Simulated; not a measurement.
# The cost of calculations on Zn32O31

The system is a supercell of composition Zn32O31 with a charge of +2 per cell. A run at the HSE06 level (63 atoms, 1×1×1 shifted k mesh) needed 15 s, on one NVIDIA GB200 GPU and 8 threads of an Arm Neoverse V2. Every run below took under a minute.

Cell: 63 atoms, edges of 9.097 Å, angles of 90°, 11.95 Å³ per atom. Single point with forces, populations and analysis of states, computed with an electronic-structure code. Settings: plane waves to 420 eV with PAW; a 1×1×1 shifted k mesh; no spin polarisation; symmetry off. HSE06 took 15 s on one NVIDIA GB200 GPU and 8 threads of an Arm Neoverse V2. Result: gap 3.31 eV, largest force 0.110 eV/Å.

Starting cell: 63 atoms, edges of 9.097 Å, angles of 90°, 11.95 Å³ per atom. Its atoms' positions may differ from those above. Relaxation of the atoms, computed with an electronic-structure code. Further output: populations. Settings: plane waves to 420 eV with PAW; a 1×1×1 shifted k mesh; no spin polarisation; symmetry off. PBEsol took 4.8 s on one NVIDIA GB200 GPU and 8 threads of an Arm Neoverse V2. Result: gap 1.69 eV.

The HSE06 run was launched with `dft run in.yaml --threads 8 --pin off --max-ram 118750MiB --runs-dir r --events-out ev --progress --plain --backend cuda --devices 0, --max-vram 170GiB`.

Times are wall-clock times, each measured once on a host shared with other jobs, which makes it rough. Other jobs may have used the GPU too. The program was a development build of December 2026, and later builds may differ in speed. Gaps lie between the cell's highest filled and lowest empty level on the k mesh. Results belong to these settings; their convergence is not shown here.
